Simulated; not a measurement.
# Li5Sn at 12 levels of theory: results, times and hardware

Li5Sn has 6 atoms, and is taken here with a charge of −1 and with spin multiplicity 1. A run at the CCSD(T)/def2-TZVPPD level (166 basis functions) finished in 36 s, on 4 threads of an Arm Neoverse V1, building on an earlier run. Every run below took under a minute.

Neighbour distances: Li–Sn 2.61 to 2.68 Å, Li–Li 3.05 to 3.06 Å. Single points, computed with an electronic-structure code. Settings: no search from other starts. Each one ran with 4 threads of an Arm Neoverse V1.

| Method | Basis | Energy (hartree) | Correlation energy (hartree) | HOMO–LUMO gap (eV) | Wall time | Notes |
| --- | --- | --- | --- | --- | --- | --- |
| PBE-D4 | def2-TZVPD (141 functions) | −251.87826 | – | 0.59 | 1.6 s | core potential; started from an earlier run; also forces |
| revPBE-D4 | def2-TZVPD (141 functions) | −252.03783 | – | 0.59 | 1.4 s | core potential; started from an earlier run |
| B97M-V | def2-TZVPD (141 functions) | −252.08811 | – | 0.49 | 6.5 s | core potential; started from an earlier run |
| r²SCAN-D4 | def2-TZVPD (141 functions) | −252.04362 | – | 0.69 | 3.3 s | core potential; started from an earlier run |
| HF | STO-3G (52 functions) | −6000.01331 | – | 4.25 | 0.30 s |  |
| CAM-B3LYP-D4 | def2-TZVPD (141 functions) | −251.88270 | – | 2.27 | 1.9 s | core potential; started from an earlier run |
| PBE0-D4 | def2-TZVPD (141 functions) | −251.90202 | – | 1.28 | 1.6 s | core potential; started from an earlier run |
| r²SCAN0-D4 | def2-TZVPD (141 functions) | −252.01209 | – | 1.32 | 3.4 s | core potential; started from an earlier run |
| PBE-QIDH | def2-TZVPD (141 functions) | −251.71588 | – | – | 3.6 s | 4 frozen orbitals; core potential; started from an earlier run |
| MP2 | def2-TZVPD (141 functions) | −251.21764 | −0.57805 | – | 1.3 s | 4 frozen orbitals; core potential; started from an earlier run |
| RPA@PBE | def2-TZVPD (141 functions) | −251.54553 | −0.93346 | – | 3.3 s | 4 frozen orbitals; core potential; started from an earlier run |
| CCSD(T) | def2-TZVPPD (166 functions) | −251.26083 | −0.62076 | – | 36 s | 4 frozen orbitals; core potential; started from an earlier run |

No ratio to PBE-D4/def2-TZVPD is drawn for the higher levels, since the runs differ in settings. The highest filled level lies above zero in at least one run, where the extra charge is then held only by the finite basis.

The CCSD(T)/def2-TZVPPD run was launched with `dft run in.yaml --threads 4 --pin off --events-out ev --progress --plain --max-ram 3916MiB`.

Times are wall-clock times, each measured once on a shared host, where other jobs can slow it. The program was a development build of December 2026, and later builds may differ in speed. Results belong to these settings; their convergence is not shown here.
